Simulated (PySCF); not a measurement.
What BP86 and r²SCAN cost for C2H4O2Sm

C2H4O2Sm has 9 atoms, and is taken here with a charge of +2 and with spin multiplicity 1. A run at the r²SCAN level (107 basis functions) finished in 12 s in PySCF, on 2 threads of an Arm Neoverse V1, building on an earlier run. Every run below took under a minute.

Neighbour distances: Sm–O 2.43 Å, C–O 1.24 Å, C–H 1.11 Å. Single points with forces, run with PySCF 2.14.0. Settings: Sm lcecp-0-SVP with ECP52, O def2-SVP, C def2-SVP, H def2-SVP (107 functions); density fitting; 6 f electrons in the core, outside the multiplicity; started from an earlier run. Each run used 2 threads of an Arm Neoverse V1.

Method  Energy (hartree)  HOMO–LUMO gap (eV)  Wall time
BP86    −257.25129        3.60                7.7 s
revPBE  −257.17608        3.60                8.7 s
r²SCAN  −257.08979        4.21                12 s
HF      −255.64013        13.39               3.1 s

No ratio to BP86 is drawn for r²SCAN, because of a start from an earlier run.

The r²SCAN run was launched with:
    OMP_NUM_THREADS=2 python run.py

Times are wall-clock times, each measured once on a host shared with other jobs, which makes it rough. The results hold for the settings shown, and need not be converged.
